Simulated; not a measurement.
# Timings for VS2: PBE, PBE0 and more

VS2 has 3 atoms, and is taken here with a charge of −1 and with spin multiplicity 1. A run at the PBE0-D4/def2-TZVPD level (140 basis functions) took 5.5 s, on 4 threads of an Intel Xeon Platinum 8259CL (Cascade Lake). Every run below took under ten seconds.

Neighbour distances: V–S 2.02 Å. Single points, computed with an electronic-structure code. Settings: def2-TZVPD (140 functions). Each one ran with 4 threads of an Intel Xeon Platinum 8259CL (Cascade Lake).

| Method | Energy (hartree) | HOMO–LUMO gap (eV) | Wall time | Notes |
| --- | --- | --- | --- | --- |
| PBE-D4 | −1739.95860 | 0.00 | 2.1 s | no search from other starts; started from an earlier run |
| r²SCAN-D4 | −1740.41758 | 0.30 | 3.7 s | no search from other starts; started from an earlier run |
| PBE0-D4 | −1739.99275 | 2.18 | 5.5 s |  |

No ratio to PBE-D4 is drawn for r²SCAN-D4 or PBE0-D4, because of different settings or a start from an earlier run. The highest filled level lies above zero in at least one run, where the extra charge is then held only by the finite basis.

The PBE0-D4 run was launched with `dft run in.yaml --threads 4 --pin off --events-out ev --progress --plain --max-ram 3916MiB`.

Each time is the wall time of a single run on a host shared with other jobs, which makes it rough. The program was a development build of December 2026, and later builds may differ in speed. Unless noted, its times include a search for a lower state from other starts. Results belong to these settings; their convergence is not shown here.
